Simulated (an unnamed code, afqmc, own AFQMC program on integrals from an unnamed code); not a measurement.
How long does CCSD(T) take for ZrHCl2?

ZrHCl2 has 4 atoms, and is taken here as neutral and with spin multiplicity 6, which need not be its ground state. A run at the CCSD(T)/def2-QZVPP level (251 basis functions) finished in 85 s in the unnamed code, on one NVIDIA H100 GPU and 1 thread of an AMD EPYC 7R13 (Zen 3). Every run below took under five minutes.

Neighbour distances: Zr–Cl 2.54 Å, Zr–H 2.45 Å. Single points, computed with the unnamed code. Settings: unrestricted; core potential.

Method    Basis                       Energy (hartree)  Correlation energy (hartree)  Wall time  Hardware                                           Notes
PBE       def2-TZVP (120 functions)   −967.54701        –                             42 s       1 thread, AMD EPYC 7R13 (Zen 3)
r²SCAN    def2-TZVP (120 functions)   −967.87830        –                             1.7 min    1 thread, AMD EPYC 7R13 (Zen 3)
B3LYP     def2-TZVP (120 functions)   −967.95318        –                             16 s       1 thread, AMD EPYC 7R13 (Zen 3)
PBE0      def2-TZVP (120 functions)   −967.59688        –                             17 s       1 thread, AMD EPYC 7R13 (Zen 3)
ωB97M-V   def2-TZVP (120 functions)   −967.76292        –                             80 s       1 thread, AMD EPYC 7R13 (Zen 3)
B2PLYP    def2-TZVP (120 functions)   −967.47813        –                             28 s       1 thread, AMD EPYC 7R13 (Zen 3)                    14 frozen orbitals
CCSD(T)   def2-TZVPP (154 functions)  −966.52184        −0.48901                      32 s       1 × NVIDIA H100 + 1 thread, AMD EPYC 7R13 (Zen 3)  14 frozen orbitals
CCSD(T)   def2-QZVPP (251 functions)  −966.59323        −0.53286                      85 s       1 × NVIDIA H100 + 1 thread, AMD EPYC 7R13 (Zen 3)  14 frozen orbitals
CCSDT(Q)  def2-SVP (72 functions)     −966.04692        −0.34300                      27 s       1 × NVIDIA H100 + 1 thread, AMD EPYC 7R13 (Zen 3)  14 frozen orbitals

No ratio to PBE/def2-TZVP is drawn for the higher levels, because of different hardware or settings or searches for a lower state.

The geometry is the same as above. Single point, run with afqmc (an in-house AFQMC program). Settings: def2-SVP (72 functions); unrestricted; 19 correlated electrons; integrals made beforehand. AFQMC/HF (phaseless, with the HF trial state; statistical error 1.20 millihartree) result: energy −966.03984 hartree.

The CCSD(T)/def2-QZVPP run was launched with:
    dft run in.yaml --threads 1 --pin off --events-out ev --progress --plain --max-ram 16896MiB --backend cuda --devices 0, --max-vram 18GiB

Each time is the wall time of a single run on a host shared with other jobs, which makes it rough. Other jobs may have used the GPU too. The times of the unnamed code are those of a development build of December 2026. Unless noted, its times include a search for a lower state from other starts. The results hold for the settings shown, and need not be converged.
